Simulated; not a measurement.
# Pb3Se2 at 7 levels of theory: results, times and hardware

Pb3Se2 has 5 atoms, and is taken here as neutral and with spin multiplicity 1. A run at the CCSD(T)/def2-SVP level (142 basis functions) took 66 s, on 4 threads of an Arm Neoverse V1, building on an earlier run. Every run below took under five minutes.

Neighbour distances: Pb–Pb 3.33 to 3.35 Å, Pb–Se 2.58 to 2.81 Å. Single points, computed with an electronic-structure code. Settings: no search from other starts; core potential; started from an earlier run. Each run used 4 threads of an Arm Neoverse V1.

| Method | Basis | Energy (hartree) | Correlation energy (hartree) | HOMO–LUMO gap (eV) | Dipole (D) | Wall time | Notes |
| --- | --- | --- | --- | --- | --- | --- | --- |
| PBE-D4 | def2-TZVP (246 functions) | −5381.34617 | – | 0.93 | 4.39 | 5.5 s | also forces |
| r²SCAN-D4 | def2-TZVP (246 functions) | −5382.19873 | – | 1.12 | – | 9.5 s |  |
| HF | def2-TZVP (246 functions) | −5375.36955 | – | 5.84 | – | 11 s |  |
| PBE0-D4 | def2-TZVP (246 functions) | −5381.38798 | – | 2.17 | – | 13 s |  |
| B2PLYP | def2-TZVP (246 functions) | −5380.51249 | – | – | – | 16 s | 30 frozen orbitals |
| MP2 | def2-TZVP (246 functions) | −5377.11718 | −1.74758 | – | – | 15 s | 30 frozen orbitals |
| CCSD(T) | def2-SVP (142 functions) | −5375.55883 | −0.80128 | – | – | 66 s | 30 frozen orbitals |

No ratio to PBE-D4/def2-TZVP is drawn for the higher levels, since the runs differ in settings.

The CCSD(T)/def2-SVP run was launched with `dft run in.yaml --threads 4 --pin off --events-out ev --progress --plain --max-ram 4787MiB`.

Times are wall-clock times, each measured once on a host shared with other jobs, which makes it rough. The times of the program are those of a development build of December 2026. Results belong to these settings; their convergence is not shown here.
